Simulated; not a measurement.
# What PBE and CCSD(T) cost for Si2H6F

Si2H6F (SMILES [F-].[SiH3][SiH3]) has 9 atoms, and is taken here with a charge of −1 and with spin multiplicity 1. A run at the CCSD(T)/def2-TZVPPD level (238 basis functions) needed 88 s, on 4 threads of an Arm Neoverse V1.

Neighbour distances: Si–Si 2.36 Å, Si–H 1.50 to 1.60 Å. No bond of normal length joins F and Si2H6, which come within 3.34 Å. Single points, computed with an electronic-structure code. Settings: def2-TZVPPD (238 functions). Hardware for each run: 4 threads of an Arm Neoverse V1.

| Method | Energy (hartree) | Correlation energy (hartree) | HOMO–LUMO gap (eV) | Wall time | Notes |
| --- | --- | --- | --- | --- | --- |
| PBE-D4 | −682.08359 | – | – | 1.9 s |  |
| r²SCAN-D4 | −682.37971 | – | – | 3.7 s |  |
| B3LYP-D4 | −682.54615 | – | – | 2.7 s |  |
| PBE0-D4 | −682.13396 | – | 3.83 | 2.4 s |  |
| ωB97M-V | −682.38502 | – | – | 8.5 s |  |
| CCSD(T) | −681.42975 | −0.62455 | – | 88 s | 11 frozen orbitals |

On like hardware and at like settings, r²SCAN-D4 took about 2.0 times as long as PBE-D4, ωB97M-V about 4.6 times and CCSD(T) about 47 times.

The CCSD(T) run was launched with `dft run in.yaml --threads 4 --pin off --events-out ev --progress --plain --max-ram 9574MiB`.

Times are wall-clock times, each measured once on a host shared with other jobs, which makes it rough. The times of the program are those of a development build of December 2026. Unless noted, its times include a search for a lower state from other starts. The results hold for the settings shown, and need not be converged.
